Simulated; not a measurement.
# How long does r²SCAN take for C3HFK?

C3HFK (SMILES F[CH][C]1=[C+][K-]1) has 6 atoms, and is taken here as neutral and with spin multiplicity 2. A run at the r²SCAN-D4/def2-SVP level (85 basis functions) needed 3.3 s, on 2 threads of an Intel Xeon at 2.7 GHz.

Neighbour distances: K–C 2.47 to 2.90 Å, C–F 1.38 Å, C–C 1.25 to 1.35 Å, C–H 1.08 Å. Single points, run with an electronic-structure code. Settings: unrestricted. Each run used 2 threads of an Intel Xeon at 2.7 GHz.

| Method | Basis | Energy (hartree) | Wall time | Notes |
| --- | --- | --- | --- | --- |
| r²SCAN-D4 | def2-SVP (85 functions) | −814.17883 | 3.3 s | no search from other starts |
| HF | STO-3G (34 functions) | −803.76889 | 0.39 s |  |

No ratio is drawn from the two times, since the runs differ in settings. ⟨S²⟩ of the unrestricted determinant reaches 1.01, against 0.75 for a pure spin state.

The r²SCAN-D4/def2-SVP run was launched with `dft run input.yaml --threads 2 --pin off --max-ram 4350MiB --events-out events.jsonl --progress --plain --runs-dir runs`.

Times are wall-clock times, each measured once on a host shared with other jobs, which makes it rough. The program was a development build of December 2026, and later builds may differ in speed. Unless noted, its times include a search for a lower state from other starts. Results belong to these settings; their convergence is not shown here.
